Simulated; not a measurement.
# PHSO at 3 levels of theory: results, times and hardware

PHSO (SMILES O=PS) has 4 atoms, and is taken here as neutral and with spin multiplicity 1. A run at the CCSD(T)/def2-TZVPP level (129 basis functions) took 32 s, on 1 thread of an AMD EPYC (Zen 3). Every run below took under a minute.

Neighbour distances: P–S 2.13 Å, P–O 1.49 Å, S–H 1.35 Å. Single points, computed with an electronic-structure code. Each one ran with 1 thread of an AMD EPYC (Zen 3).
- PBE0 (def2-TZVPD, 138 functions; also forces): 9.0 s; energy −815.10733 hartree, HOMO–LUMO gap 4.92 eV, dipole 3.01 D
- CCSD(T) (def2-TZVPP, 129 functions; 11 frozen orbitals): 32 s; energy −814.39546 hartree, correlation energy −0.60625 hartree

No cost ratio is given, since the runs differ in settings.

Another geometry was used too. Neighbour distances: P–S 2.13 Å, P–O 1.45 Å, S–H 1.33 Å. Single point, computed with an electronic-structure code. Settings: def2-SVP (55 functions); no search from other starts. r²SCAN-D4 took 2.5 s on 1 thread of an AMD EPYC (Zen 3). Result: energy −815.00057 hartree.

The CCSD(T)/def2-TZVPP run was launched with `dft run input.yaml --threads 1 --pin off --max-ram 2610MiB --events-out events.jsonl --progress --plain --runs-dir runs`.

Times are wall-clock times, each measured once on a host shared with other jobs, which makes it rough. The program was a development build of December 2026, and later builds may differ in speed. Unless noted, its times include a search for a lower state from other starts. Results belong to these settings; their convergence is not shown here.
